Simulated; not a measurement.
# Timings for B3Te3Cl3: PBE, PBE0 and more

B3Te3Cl3 has 9 atoms, and is taken here as neutral and with spin multiplicity 3, which need not be its ground state. A run at the PBE0-D4/def2-SVP level (174 basis functions) finished in 27 s, on 4 threads of an Arm Neoverse V2. Every run below took under a minute.

Neighbour distances: B–Te 2.15 Å, B–Cl 1.76 Å. Single points, computed with an electronic-structure code. Settings: def2-SVP (174 functions); unrestricted; no search from other starts; core potential. Hardware for each run: 4 threads of an Arm Neoverse V2.

| Method | Energy (hartree) | Wall time | Notes |
| --- | --- | --- | --- |
| PBE-D4 | −2258.15448 | 16 s | started from an earlier run |
| r²SCAN-D4 | −2259.01286 | 49 s | started from an earlier run |
| PBE0-D4 | −2258.31690 | 27 s |  |

No ratio to PBE-D4 is drawn for r²SCAN-D4 or PBE0-D4, because of different settings or a start from an earlier run.

The PBE0-D4 run was launched with `dft run in.yaml --threads 4 --pin off --events-out ev --progress --plain --max-ram 4787MiB`.

Each time is the wall time of a single run on a host shared with other jobs, which makes it rough. The program was a development build of December 2026, and later builds may differ in speed. Results belong to these settings; their convergence is not shown here.
